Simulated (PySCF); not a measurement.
How long does PBE0 take for C2H5Cl3FSi?

C2H5Cl3FSi (SMILES CC[Si-](F)(Cl)(Cl)Cl) has 12 atoms, and is taken here with a charge of −1 and with spin multiplicity 1. An NMR calculation at the PBE0/pcSseg-1 level (172 basis functions) needed 15 s in PySCF, on 1 thread of an Arm Neoverse V2. Every run below took under a minute.

Neighbour distances include: Si–Cl 2.14 to 2.31 Å, Si–F 1.70 Å, Si–C 1.89 Å, C–C 1.52 Å. NMR calculation, computed with PySCF 2.14.0 (with in-house routines). Settings: pcSseg-1 (172 functions); density fitting. PBE0 took 15 s on 1 thread of an Arm Neoverse V2. Result: mean C shielding 165.1 ppm, mean H shielding 30.32 ppm, HOMO–LUMO gap 7.77 eV.

The geometry is the same as above. Single point, computed with PySCF 2.14.0 (with in-house routines). Settings: ma-def2-SVP (167 functions); density fitting; continuum solvent, dichloromethane. ωB97X-D3(BJ) took 7.7 s on 1 thread of an Arm Neoverse V2. Result: energy −1848.98752 hartree, HOMO–LUMO gap 11.35 eV.

Each time is the wall time of a single run on a shared host, where other jobs can slow it. Results belong to these settings; their convergence is not shown here.
